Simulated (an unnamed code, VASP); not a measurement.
# VBO3 at 2 levels of theory: results, times and hardware

The system is a crystal of composition VBO3. A run at the r²SCAN+U level (10 atoms, 7×7×7 k mesh) finished in 24 min in VASP, with 1 MPI rank on an Intel Xeon Platinum 8375C (Ice Lake).

Starting cell: 10 atoms, space group R-3c, edges of 5.522 Å, angles of 49.6°, 8.97 Å³ per atom. Relaxation of cell and atoms, computed with the unnamed code. Further output: populations. Settings: plane waves to 420 eV with PAW; a 6×6×6 k mesh; spin-polarised; PBE. Result: relaxed volume 9.09 Å³/atom, no gap, net moment 4.00 μB.

Another cell: 10 atoms, space group R-3c, edges of 5.384 Å, angles of 49.6°, 8.31 Å³ per atom. Single point with forces and stress, run with VASP 6.6.1. Settings: plane waves to 660 eV with PAW (B, O, V_sv); a 7×7×7 k mesh; no spin polarisation. r²SCAN+U (U = 5.38 eV on V) took 24 min with 1 MPI rank on an Intel Xeon Platinum 8375C (Ice Lake). Result: no gap, pressure 25.4 GPa, largest force 0.139 eV/Å.

The time of r²SCAN+U includes a first step with PBE, which took 6.5 min.

Each step of the r²SCAN+U run was launched with `mpirun -np 1 vasp_std > vasp.out`.

Each time is the wall time of a single run on a shared host, where other jobs can slow it. Results belong to these settings; their convergence is not shown here.
